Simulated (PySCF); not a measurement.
# C5H6O2 at 4 levels of theory: results, times and hardware

C5H6O2 (SMILES COc1ccoc1) has 13 atoms, and is taken here as neutral and with spin multiplicity 1. An NMR calculation at the PBE0/pcSseg-2 level (336 basis functions) needed 42 s in PySCF, on 1 thread of an Arm Neoverse V2. Every run below took under a minute.

Neighbour distances: C–O 1.34 to 1.41 Å, C–C 1.35 to 1.43 Å, C–H 1.08 to 1.10 Å. NMR calculations, run with PySCF 2.14.0 (with in-house routines). Settings: pcSseg-2 (336 functions); density fitting. Each run used 1 thread of an Arm Neoverse V2.

| Method | Mean C shielding (ppm) | Mean H shielding (ppm) | HOMO–LUMO gap (eV) | Wall time | Notes |
| --- | --- | --- | --- | --- | --- |
| KT3 | 69.0 | 26.32 | 4.65 | 59 s |  |
| B97-2 | 64.7 | 26.33 | 6.34 | 39 s |  |
| PBE0 | 63.3 | 26.20 | 6.65 | 42 s | also field gradients |
| ωB97X-D | 62.2 | 26.31 | 10.25 | 52 s |  |

On like hardware and at like settings, ωB97X-D took about 0.89 times as long as KT3. A ratio under one can come from fewer iterations or a quieter host. No ratio to KT3 is drawn for PBE0, since the runs differ in settings.

Times are wall-clock times, each measured once on a shared host, where other jobs can slow it. Results belong to these settings; their convergence is not shown here.
